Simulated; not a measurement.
# What PBE and PBE0 cost for BGe8PH16

BGe8PH16 has 26 atoms, and is taken here as neutral and with spin multiplicity 3, which need not be its ground state. A run at the PBE0-D4/def2-TZVP level (548 basis functions) finished in 35 s, on one NVIDIA H100 GPU and 2 threads of an AMD EPYC 7R13 (Zen 3). Every run below took under five minutes.

Neighbour distances include: Ge–Ge 2.45 to 2.47 Å, Ge–P 2.36 to 2.40 Å, B–Ge 2.05 to 2.07 Å, Ge–H 1.55 to 1.56 Å. Single points, run with an electronic-structure code. Settings: unrestricted; no search from other starts. Each one ran with one NVIDIA H100 GPU and 2 threads of an AMD EPYC 7R13 (Zen 3).
- PBE-D4 (def2-TZVP, 548 functions; density fitting; started from an earlier run): 26 s; energy −16989.14874 hartree
- PBE0-D4 (def2-TZVP, 548 functions; density fitting): 35 s; energy −16989.61350 hartree
- r²SCAN50 (cc-pVDZ, 328 functions; also forces): 60 s; energy −16991.14299 hartree, dipole 0.88 D

No ratio to PBE-D4/def2-TZVP is drawn for PBE0-D4/def2-TZVP or r²SCAN50/cc-pVDZ, since the runs differ in settings.

The PBE0-D4/def2-TZVP run was launched with `dft run in.yaml --threads 2 --pin off --events-out ev --progress --plain --max-ram 32768MiB --backend cuda --devices 0, --max-vram 18GiB`.

Each time is the wall time of a single run on a shared host, where other jobs can slow it. Other jobs may have used the GPU too. The program was a development build of December 2026, and later builds may differ in speed. Results belong to these settings; their convergence is not shown here.
